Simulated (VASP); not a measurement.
# What r²SCAN and HSE06 cost for LaSi2C2

The system is a crystal of composition LaSi2C2. A run at the HSE06 level (10 atoms, 2×2×3 k mesh) finished in 27 min in VASP, with 1 MPI rank on an Intel Xeon Platinum 8481C (Sapphire Rapids).

Cell: 10 atoms, space group P4/mbm, edges of 6.147, 6.147 and 4.010 Å, angles of 90°, 15.15 Å³ per atom. Single point with forces and stress, computed with VASP 6.6.1. Settings: plane waves to 520 eV with PAW (C, La, Si); a 2×2×3 k mesh; no spin polarisation. HSE06 (PRECFOCK = Fast) took 27 min with 1 MPI rank on an Intel Xeon Platinum 8481C (Sapphire Rapids). Result: no gap, pressure 2.3 GPa, largest force 1.063 eV/Å.

The forces show that the atoms are well away from equilibrium. The time of HSE06 includes a first step with PBE, which took 74 s.

Another cell: 10 atoms, space group P4/mbm, edges of 5.846, 5.846 and 4.284 Å, angles of 90°, 14.64 Å³ per atom. Single point with forces and stress, run with VASP 6.6.1. Settings: plane waves to 520 eV with PAW (C, La, Si); a 6×6×8 k mesh; no spin polarisation. r²SCAN took 23 min with 1 MPI rank on an AMD EPYC (Zen 5). Result: no gap, pressure 22.0 GPa, largest force 0.789 eV/Å.

The forces show that the atoms are well away from equilibrium. The time of r²SCAN includes a first step with PBE, which took 3.2 min.

Each step of the HSE06 run was launched with `mpirun -np 1 vasp_std > vasp.out`.

Each time is the wall time of a single run on a shared host, where other jobs can slow it. The 2×2×3 mesh is coarse, and a denser one would cost more. Results belong to these settings; their convergence is not shown here.
